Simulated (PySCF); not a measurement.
# How long does PBE0 take for C4H7BO?

C4H7BO (SMILES BC(=C)OC=C) has 13 atoms, and is taken here as neutral and with spin multiplicity 1. An NMR calculation at the PBE0/pcSseg-2 level (314 basis functions) needed 75 s in PySCF, on 1 thread of an Arm Neoverse V1. Every run below took under five minutes.

Neighbour distances include: C–O 1.35 to 1.37 Å, C–C 1.33 to 1.35 Å, B–C 1.55 Å, C–H 1.09 to 1.10 Å. NMR calculation with field gradients and a triplet excitation, computed with PySCF 2.14.0 (with in-house routines). Settings: pcSseg-2 (314 functions); density fitting. PBE0 took 75 s on 1 thread of an Arm Neoverse V1. Result: mean C shielding 37.9 ppm, mean H shielding 25.27 ppm, HOMO–LUMO gap 4.31 eV.

The geometry is the same as above. TDDFT calculation with polarisability, run with PySCF 2.14.0 (with in-house routines). Settings: def2-SVPD (179 functions); density fitting; continuum solvent, dimethylsulfoxide. CAM-B3LYP (6 singlets) took 16 s on 1 thread of an Intel Xeon Platinum 8559C (Emerald Rapids). Result: lowest singlet excitation 4.19 eV, HOMO–LUMO gap 6.88 eV.

Each time is the wall time of a single run on a host shared with other jobs, which makes it rough. The results hold for the settings shown, and need not be converged.
